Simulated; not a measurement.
# The cost of calculations on CH5FSiSn

CH5FSiSn has 9 atoms, and is taken here with a charge of −1 and with spin multiplicity 2. A run at the B3LYP-D3(BJ)-ATM/def2-SVP level (97 basis functions) needed 2.1 s, on 4 threads of an Arm Neoverse V2. Every run below took under a minute.

Neighbour distances include: Sn–Si 2.50 Å, Sn–C 2.22 Å, Si–C 1.89 Å, C–F 1.37 Å. Single points with forces, run with an electronic-structure code. Settings: core potential. Each run used 4 threads of an Arm Neoverse V2.

| Method | Basis | Energy (hartree) | Wall time | Notes |
| --- | --- | --- | --- | --- |
| B3LYP-D3(BJ)-ATM | def2-SVP (97 functions) | −644.52966 | 2.1 s | unrestricted |
| ωB97X | def2-TZVP (179 functions) | −644.71212 | 25 s | restricted open-shell |

No ratio is drawn from the two times, since the runs differ in settings.

The B3LYP-D3(BJ)-ATM/def2-SVP run was launched with `dft run in.yaml --threads 4 --pin off --events-out ev --progress --plain --max-ram 10444MiB`.

Times are wall-clock times, each measured once on a host shared with other jobs, which makes it rough. The program was a development build of December 2026, and later builds may differ in speed. Unless noted, its times include a search for a lower state from other starts. Results belong to these settings; their convergence is not shown here.
